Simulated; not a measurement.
# Si2Te4: results and run times by method

Si2Te4 has 6 atoms, and is taken here as neutral and with spin multiplicity 3, which need not be its ground state. A run at the PBE0-D4/def2-TZVP level (274 basis functions) took 24 s, on 4 threads of an Arm Neoverse V2. Every run below took under a minute.

Neighbour distances: Te–Te 2.84 Å, Si–Te 2.49 to 2.56 Å. Single points, computed with an electronic-structure code. Settings: def2-TZVP (274 functions); unrestricted; no search from other starts; core potential. Each one ran with 4 threads of an Arm Neoverse V2.

| Method | Energy (hartree) | Wall time | Notes |
| --- | --- | --- | --- |
| PBE-D4 | −1650.93260 | 14 s | started from an earlier run |
| r²SCAN-D4 | −1651.59139 | 27 s | started from an earlier run |
| PBE0-D4 | −1651.04029 | 24 s |  |

No ratio to PBE-D4 is drawn for r²SCAN-D4 or PBE0-D4, because of different settings or a start from an earlier run.

The PBE0-D4 run was launched with `dft run in.yaml --threads 4 --pin off --events-out ev --progress --plain --max-ram 4787MiB`.

Each time is the wall time of a single run on a host shared with other jobs, which makes it rough. The program was a development build of December 2026, and later builds may differ in speed. The results hold for the settings shown, and need not be converged.
